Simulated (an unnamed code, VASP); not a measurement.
# Cs2NaBr3: PBEsol and r²SCAN

The system is a crystal of composition Cs2NaBr3. A relaxation of cell and atoms at the r²SCAN+rVV10 level (6 atoms, 6×6×4 k mesh) finished in 2.6 h in VASP, with 1 MPI rank on an Intel Xeon.

Starting cell: 6 atoms, space group P-6m2, edges of 5.583, 5.583 and 8.459 Å, angles of 90°, 90° and 120°, 38.06 Å³ per atom. Relaxation of cell and atoms, computed with VASP 6.6.1. Settings: plane waves to 550 eV with PAW (Br, Cs_sv, Na_pv); a 6×6×4 k mesh; no spin polarisation. r²SCAN+rVV10 took 2.6 h with 1 MPI rank on an Intel Xeon. Result: relaxed volume 37.13 Å³/atom, gap 0.40 eV.

The time of r²SCAN+rVV10 includes a first relaxation with PBE, which took 21 min.

Starting cell: 6 atoms, space group P-6m2, edges of 5.261, 5.261 and 9.832 Å, angles of 90°, 90° and 120°, 39.27 Å³ per atom. Relaxation of cell and atoms, run with the unnamed code. Settings: plane waves to 420 eV with PAW; a 6×6×2 k mesh; no spin polarisation; PBEsol. Result: relaxed volume 38.06 Å³/atom, no gap.

Each step of the r²SCAN+rVV10 run was launched with `mpirun -np 1 vasp_std > vasp.out`.

Each time is the wall time of a single run on a shared host, where other jobs can slow it. Gaps are read on the k mesh, which can miss the band edges. Results belong to these settings; their convergence is not shown here.
